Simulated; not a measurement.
# Timings for Ge2H3F: HF and r²SCAN

Ge2H3F has 6 atoms, and is taken here as neutral and with spin multiplicity 1. A run at the r²SCAN-D4/def2-SVP level (93 basis functions) finished in 5.1 s, on 1 thread of an Intel Xeon at 2.5 GHz (Skylake/Cascade Lake). Every run below took under ten seconds.

Neighbour distances: Ge–Ge 3.00 Å, Ge–F 2.08 Å, Ge–H 1.63 to 1.86 Å. Single points, computed with an electronic-structure code. Hardware for each run: 1 thread of an Intel Xeon at 2.5 GHz (Skylake/Cascade Lake).
- r²SCAN-D4 (def2-SVP, 93 functions; no search from other starts): 5.1 s; energy −4254.97563 hartree, HOMO–LUMO gap 3.49 eV
- HF (STO-3G, 44 functions): 1.1 s; energy −4203.16479 hartree

No ratio is drawn from the two times, since the runs differ in settings.

The r²SCAN-D4/def2-SVP run was launched with `dft run input.yaml --threads 1 --pin off --max-ram 2610MiB --events-out events.jsonl --progress --plain --runs-dir runs`.

Each time is the wall time of a single run on a host shared with other jobs, which makes it rough. The times of the program are those of a development build of December 2026. Unless noted, its times include a search for a lower state from other starts. The results hold for the settings shown, and need not be converged.
